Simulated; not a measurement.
# LiReGa3Si3: results and run times by method

The system is a crystal of composition LiReGa3Si3. A run at the r²SCAN level (8 atoms, 8×8×6 k mesh) took 70 s, on 1 thread of an Intel Xeon Platinum 8488C (Sapphire Rapids).

Cell: 8 atoms, space group P4mm, edges of 4.279, 4.279 and 6.860 Å, angles of 90°, 15.70 Å³ per atom. Single points with forces and stress, run with an electronic-structure code. Settings: no spin polarisation. Each run used 1 thread of an Intel Xeon Platinum 8488C (Sapphire Rapids).
- PBE (plane waves to 420 eV with PAW; 6×6×4 mesh): 12 s; no gap, pressure 0.1 GPa, largest force 0.045 eV/Å
- r²SCAN (plane waves to 500 eV with PAW; 8×8×6 mesh): 70 s; no gap, pressure −2.9 GPa, largest force 0.301 eV/Å

No ratio is drawn from the two times, since the runs differ in settings.

The r²SCAN run was launched with `dft run input.yaml --threads 1 --pin off --max-ram 2560MiB --backend cpu --events-out ev --progress --plain --runs-dir out`.

Each time is the wall time of a single run on a host shared with other jobs, which makes it rough. The times of the program are those of a development build of December 2026. Results belong to these settings; their convergence is not shown here.
